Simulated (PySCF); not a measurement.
# How long does PBE0 take for C5H15AlO2?

C5H15AlO2 (SMILES CC(C)OC[O+](C)[AlH3-]) has 23 atoms, and is taken here as neutral and with spin multiplicity 1. An NMR calculation at the PBE0/pcSseg-1 level (218 basis functions) needed 39 s in PySCF, on 1 thread of an Arm Neoverse V1.

Neighbour distances include: Al–O 1.99 Å, C–O 1.36 to 1.44 Å, C–C 1.51 to 1.52 Å, Al–H 1.60 to 1.61 Å. NMR calculations, computed with PySCF 2.14.0 (with in-house routines). Settings: pcSseg-1 (218 functions); density fitting. Hardware for each run: 1 thread of an Arm Neoverse V1.
- CAM-B3LYP: 55 s; mean C shielding 129.1 ppm, mean H shielding 28.38 ppm, HOMO–LUMO gap 10.14 eV
- PBE0 (also field gradients): 39 s; mean C shielding 131.6 ppm, mean H shielding 28.30 ppm, HOMO–LUMO gap 7.79 eV

No cost ratio is given, since the runs differ in settings.

Each time is the wall time of a single run on a host shared with other jobs, which makes it rough. The results hold for the settings shown, and need not be converged.
